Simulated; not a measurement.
# LaCuGa3: results and run times by method

The system is a crystal of composition LaCuGa3. A relaxation of cell and atoms at the r²SCAN level (5 atoms, 6×6×6 k mesh) took 80 s, on 2 threads of an Arm Neoverse V2. Every run below took under five minutes.

Starting cell: 5 atoms, space group I4mm, edges of 6.039 Å, angles of 138.5°, 138.5° and 60.2°, 19.17 Å³ per atom. Relaxations of cell and atoms, run with an electronic-structure code. Settings: no spin polarisation.
- LDA (plane waves to 420 eV with PAW; 6×6×6 mesh): 93 s on 1 thread of an Arm Neoverse V1; relaxed volume 18.04 Å³/atom, no gap
- PBE (plane waves to 420 eV with PAW; 6×6×6 mesh): 1.8 min on 1 thread of an Arm Neoverse V1; relaxed volume 19.54 Å³/atom, no gap
- r²SCAN (plane waves to 500 eV with PAW; 6×6×6 mesh): 80 s on 2 threads of an Arm Neoverse V2; relaxed volume 19.13 Å³/atom, no gap
- r²SCAN (plane waves to 500 eV with PAW (an earlier set); 8×8×8 mesh): 4.0 min on 2 threads of an Arm Neoverse V1; relaxed volume 19.09 Å³/atom, no gap

No ratio to PBE is drawn for r²SCAN (6×6×6 mesh) or r²SCAN (8×8×8 mesh), since the runs differ in hardware and settings.

The r²SCAN (6×6×6 mesh) run was launched with `dft run input.yaml --threads 2 --pin off --max-ram 5120MiB --backend cpu --events-out ev --progress --plain --runs-dir out`.

Each time is the wall time of a single run on a host shared with other jobs, which makes it rough. The times of the program are those of a development build of December 2026. Results belong to these settings; their convergence is not shown here.
